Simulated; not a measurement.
The cost of calculations on CH6FGaSi

CH6FGaSi (SMILES C[SiH+][GaH2-][F]) has 10 atoms, and is taken here as neutral and with spin multiplicity 1. A run at the r²SCAN-D4/def2-SVP level (108 basis functions) needed 1.6 s, on 2 threads of an AMD EPYC 7R43 (Zen 3). Every run below took under ten seconds.

Neighbour distances include: Ga–Si 2.51 Å, Ga–F 1.78 Å, Si–C 1.91 Å, Ga–H 1.55 to 1.56 Å. Single points, computed with an electronic-structure code. Each one ran with 2 threads of an AMD EPYC 7R43 (Zen 3).

Method     Basis                     Energy (hartree)  Wall time  Notes
r²SCAN-D4  def2-SVP (108 functions)  −2355.33301       1.6 s      no search from other starts
HF         STO-3G (43 functions)     −2325.36231       0.26 s

No cost ratio is given, since the runs differ in settings.

The r²SCAN-D4/def2-SVP run was launched with:
    dft run input.yaml --threads 2 --pin off --max-ram 4350MiB --events-out events.jsonl --progress --plain --runs-dir runs

Times are wall-clock times, each measured once on a shared host, where other jobs can slow it. The times of the program are those of a development build of December 2026. Unless noted, its times include a search for a lower state from other starts. The results hold for the settings shown, and need not be converged.
